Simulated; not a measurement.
BSnHOCl: results and run times by method

BSnHOCl has 5 atoms, and is taken here as neutral and with spin multiplicity 2. A run at the CCSD(T)/def2-SVP level (77 basis functions) took 41 s, on 1 thread of an AMD EPYC (Zen 3). Every run below took under a minute.

Neighbour distances include: Sn–Cl 2.87 Å, Sn–O 2.16 Å, B–Cl 1.90 Å, B–O 1.30 Å. Single points, run with an electronic-structure code. Settings: unrestricted; core potential. Hardware for each run: 1 thread of an AMD EPYC (Zen 3).

Method   Basis                       Energy (hartree)  Correlation energy (hartree)  Dipole (D)  Wall time  Notes
PBE0     def2-TZVPD (188 functions)  −775.06885        –                             1.76        47 s       also forces
MP2      def2-TZVPP (168 functions)  −773.95500        −0.80739                      –           44 s       11 frozen orbitals
CCSD(T)  def2-SVP (77 functions)     −773.38358        −0.51796                      –           41 s       11 frozen orbitals

No ratio to PBE0/def2-TZVPD is drawn for MP2/def2-TZVPP or CCSD(T)/def2-SVP, since the runs differ in settings.

Another geometry was used too. Neighbour distances include: Sn–Cl 2.61 Å, Sn–O 2.26 Å, B–Cl 1.87 Å, B–O 1.27 Å. Single point, computed with an electronic-structure code. Settings: def2-SVP (77 functions); unrestricted; no search from other starts; core potential. r²SCAN-D4 took 7.8 s on 1 thread of an AMD EPYC (Zen 3). Result: energy −775.04183 hartree.

The CCSD(T)/def2-SVP run was launched with:
    dft run input.yaml --threads 1 --pin off --max-ram 2610MiB --events-out events.jsonl --progress --plain --runs-dir runs

Each time is the wall time of a single run on a shared host, where other jobs can slow it. The program was a development build of December 2026, and later builds may differ in speed. Unless noted, its times include a search for a lower state from other starts. The results hold for the settings shown, and need not be converged.
